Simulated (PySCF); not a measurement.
# What PBE and CCSD(T) cost for C2H8Al

C2H8Al (SMILES [CH3][AlH2-][CH3]) has 11 atoms, and is taken here with a charge of −1 and with spin multiplicity 1. A run at the CCSD(T)/def2-SVPD level (128 basis functions) took 1.8 min in PySCF, on 1 thread of an Intel Xeon at 2.7 GHz.

Neighbour distances: Al–C 2.05 Å, Al–H 1.62 Å, C–H 1.10 Å. Single points, computed with PySCF 2.14.0. Each run used 1 thread of an Intel Xeon at 2.7 GHz.
- PBE (def2-SVP, 86 functions; also forces): 31 s; energy −323.07549 hartree, HOMO–LUMO gap 6.03 eV
- HF (def2-SVP, 86 functions; also forces): 7.5 s; energy −322.18598 hartree, HOMO–LUMO gap 13.90 eV
- B3LYP (6-31G*, 65 functions; Cartesian functions; also forces): 23 s; energy −323.49214 hartree, HOMO–LUMO gap 7.59 eV
- PBE0 (def2-SVP, 86 functions; also forces): 31 s; energy −323.12719 hartree, HOMO–LUMO gap 8.09 eV
- CCSD(T) (def2-SVPD, 128 functions; 7 frozen orbitals): 1.8 min; energy −322.67455 hartree, correlation energy −0.48288 hartree

At the same numerical settings on the same kind of machine, PBE0/def2-SVP took about as long as PBE/def2-SVP. No ratio to PBE/def2-SVP is drawn for B3LYP/6-31G* or CCSD(T)/def2-SVPD, since the runs differ in settings.

The CCSD(T)/def2-SVPD run was launched with `OMP_NUM_THREADS=1 python run.py`.

Times are wall-clock times, each measured once on a host shared with other jobs, which makes it rough. Results belong to these settings; their convergence is not shown here.
